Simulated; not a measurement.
# Timings for ZnO: PBE, HSE06 and more

The system is a crystal of composition ZnO. A run at the HSE06 level (2 atoms, 5×5×5 k mesh) needed 2.1 min, on 2 threads of an Arm Neoverse V1. Every run below took under five minutes.

Cell: 2 atoms, space group Cmmm, edges of 3.807, 3.807 and 2.838 Å, angles of 90°, 90° and 135.8°, 14.35 Å³ per atom. Single points with forces and stress, run with an electronic-structure code. Settings: plane waves to 420 eV with PAW; no spin polarisation.

| Method | k mesh | Gap (eV) | Pressure (GPa) | Wall time | Hardware | Notes |
| --- | --- | --- | --- | --- | --- | --- |
| PBE | 10×10×9 | none | 0.0 | 2.4 s | 1 thread, Intel Xeon at 2.3 GHz |  |
| HSE06 | 5×5×5 | 1.53 | −3.5 | 2.1 min | 2 threads, Arm Neoverse V1 | also bands on a path |
| PBE0 | 5×5×5 | 2.24 | −3.6 | 15 s | 2 threads, Arm Neoverse V1 |  |
| PBEsol0 | 5×5×5 | 2.17 | −7.1 | 15 s | 2 threads, Arm Neoverse V1 |  |

No ratio to PBE is drawn for HSE06, PBE0 or PBEsol0, since the runs differ in hardware and settings.

The starting cell is the same as above. Relaxations of cell and atoms, computed with an electronic-structure code. Settings: a 10×10×9 k mesh; no spin polarisation.

| Method | Basis | Relaxed volume (Å³/atom) | Gap (eV) | Wall time | Hardware | Notes |
| --- | --- | --- | --- | --- | --- | --- |
| PBEsol-D4 | PAW, 420 eV | 11.29 | none | 27 s | 2 threads, Intel Xeon at 2.7 GHz |  |
| r²SCAN | PAW, 500 eV | 12.12 | 0.20 | 80 s | 2 threads, Intel Xeon Platinum 8259CL (Cascade Lake) | also fields on a grid |

No cost ratio is given, since the runs differ in hardware and settings.

The HSE06 run was launched with `dft run input.yaml --threads 2 --pin off --max-ram 5632MiB --backend cpu --events-out ev --progress --plain --runs-dir out`.

Times are wall-clock times, each measured once on a host shared with other jobs, which makes it rough. The times of the program are those of a development build of December 2026. Gaps are read on the k mesh, which can miss the band edges. The results hold for the settings shown, and need not be converged.
